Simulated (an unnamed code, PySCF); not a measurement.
# Timings for CH6B2O2: PBE, B3LYP and more

CH6B2O2 (SMILES BOBOC) has 11 atoms, and is taken here as neutral and with spin multiplicity 1. An NMR calculation at the B3LYP/pcSseg-2 level (264 basis functions) finished in 23 s in PySCF, on 1 thread of an Intel Xeon Platinum 8488C (Sapphire Rapids).

Neighbour distances: C–O 1.40 Å, B–O 1.33 to 1.35 Å, C–H 1.10 Å, B–H 1.21 Å. NMR calculations, computed with PySCF 2.14.0 (with in-house routines). Settings: pcSseg-2 (264 functions); density fitting.

| Method | Mean C shielding (ppm) | Mean H shielding (ppm) | HOMO–LUMO gap (eV) | Wall time | Hardware |
| --- | --- | --- | --- | --- | --- |
| BLYP | 122.6 | 26.92 | 5.12 | 33 s | 1 thread, Intel Xeon Platinum 8488C (Sapphire Rapids) |
| PBE | 127.2 | 26.69 | 5.07 | 35 s | 1 thread, Intel Xeon Platinum 8488C (Sapphire Rapids) |
| B3LYP | 127.7 | 27.03 | 7.04 | 23 s | 1 thread, Intel Xeon Platinum 8488C (Sapphire Rapids) |
| PBE0 | 133.0 | 26.89 | 7.49 | 28 s | 1 thread, Arm Neoverse V1 |

With matching settings and hardware, B3LYP took about 0.66 times as long as PBE. A ratio under one can come from fewer iterations or a quieter host. No ratio to PBE is drawn for PBE0, since the runs differ in hardware.

Another geometry was used too. Neighbour distances: C–O 1.41 Å, B–O 1.30 to 1.35 Å, C–H 1.09 Å, B–H 1.17 to 1.18 Å. Single point, computed with the unnamed code. Settings: def2-SVP (100 functions); no search from other starts. r²SCAN-D4 result: energy −241.64493 hartree.

The r²SCAN-D4/def2-SVP run was launched with `dft run input.yaml --threads 2 --pin off --max-ram 4350MiB --events-out events.jsonl --progress --plain --runs-dir runs`.

Each time is the wall time of a single run on a shared host, where other jobs can slow it. Results belong to these settings; their convergence is not shown here.
